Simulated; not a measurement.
# What LDA and CCSD(T) cost for SnH3O3Br

SnH3O3Br (SMILES [OH][Sn]([OH])([OH])[Br]) has 8 atoms, and is taken here as neutral and with spin multiplicity 1. A run at the CCSD(T)/def2-TZVPP level (233 basis functions) needed 12 min, on 4 threads of an AMD EPYC.

Neighbour distances: Sn–Br 2.45 Å, Sn–O 1.94 Å, O–H 0.96 Å. Single points, run with an electronic-structure code. Settings: core potential. Each run used 4 threads of an AMD EPYC.

| Method | Basis | Energy (hartree) | Correlation energy (hartree) | HOMO–LUMO gap (eV) | Dipole (D) | Wall time | Notes |
| --- | --- | --- | --- | --- | --- | --- | --- |
| LDA | def2-TZVPP (233 functions) | −3010.64107 | – | 4.24 | – | 4.7 s |  |
| BLYP-D4 | def2-TZVPP (233 functions) | −3016.10348 | – | 4.26 | – | 6.5 s |  |
| B97M-V | def2-TZVPP (233 functions) | −3015.61955 | – | 5.10 | – | 20 s |  |
| r²SCAN-D4 | def2-TZVPP (233 functions) | −3016.11287 | – | 5.00 | 1.27 | 12 s | also forces |
| CAM-B3LYP-D4 | def2-TZVPP (233 functions) | −3016.19680 | – | 9.08 | – | 12 s |  |
| HSE06-D4 | def2-TZVPP (233 functions) | −3015.61651 | – | 5.99 | – | 11 s |  |
| PBE0-D4 | def2-TZVPP (233 functions) | −3015.62360 | – | 6.76 | – | 9.6 s |  |
| B2PLYP | def2-TZVPP (233 functions) | −3015.41932 | – | – | – | 23 s | 16 frozen orbitals |
| MP2 | def2-QZVPP (432 functions) | −3014.29729 | −1.91372 | – | – | 64 s | 16 frozen orbitals |
| RPA@PBE | def2-TZVPP (233 functions) | −3014.17443 | −1.93605 | – | – | 29 s | 16 frozen orbitals |
| CCSD(T) | def2-TZVPP (233 functions) | −3013.68317 | −1.36355 | – | – | 12 min | 16 frozen orbitals |

At the same numerical settings on the same kind of machine, B2PLYP/def2-TZVPP took about 4.8 times as long as LDA/def2-TZVPP, RPA@PBE/def2-TZVPP about 6.3 times and CCSD(T)/def2-TZVPP about 160 times. No ratio to LDA/def2-TZVPP is drawn for r²SCAN-D4/def2-TZVPP or MP2/def2-QZVPP, since the runs differ in settings.

The CCSD(T)/def2-TZVPP run was launched with `dft run in.yaml --threads 4 --pin off --events-out ev --progress --plain --max-ram 10444MiB`.

Each time is the wall time of a single run on a shared host, where other jobs can slow it. The times of the program are those of a development build of December 2026. Unless noted, its times include a search for a lower state from other starts. Results belong to these settings; their convergence is not shown here.
